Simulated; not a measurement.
# The cost of calculations on TiBr2F2

TiBr2F2 has 5 atoms, and is taken here as neutral and with spin multiplicity 3, which need not be its ground state. A run at the CCSD(T)/def2-SVP level (123 basis functions) took 3.3 min, on 2 threads of an Arm Neoverse V2. Every run below took under five minutes.

Neighbour distances: Br–Br 2.89 Å, Ti–Br 2.54 Å, Ti–F 1.75 Å. Single points, computed with an electronic-structure code. Settings: unrestricted. Hardware for each run: 2 threads of an Arm Neoverse V2.

| Method | Basis | Energy (hartree) | Correlation energy (hartree) | Wall time | Notes |
| --- | --- | --- | --- | --- | --- |
| MP2 | def2-TZVPP (222 functions) | −6193.85464 | −1.40467 | 77 s | 25 frozen orbitals |
| CCSD(T) | def2-SVP (123 functions) | −6192.55932 | −1.11385 | 3.3 min | 25 frozen orbitals |

No cost ratio is given, since the runs differ in settings.

The CCSD(T)/def2-SVP run was launched with `dft run input.yaml --threads 2 --pin off --max-ram 5220MiB --events-out events.jsonl --progress --plain --runs-dir runs`.

Times are wall-clock times, each measured once on a host shared with other jobs, which makes it rough. The times of the program are those of a development build of December 2026. Unless noted, its times include a search for a lower state from other starts. The results hold for the settings shown, and need not be converged.
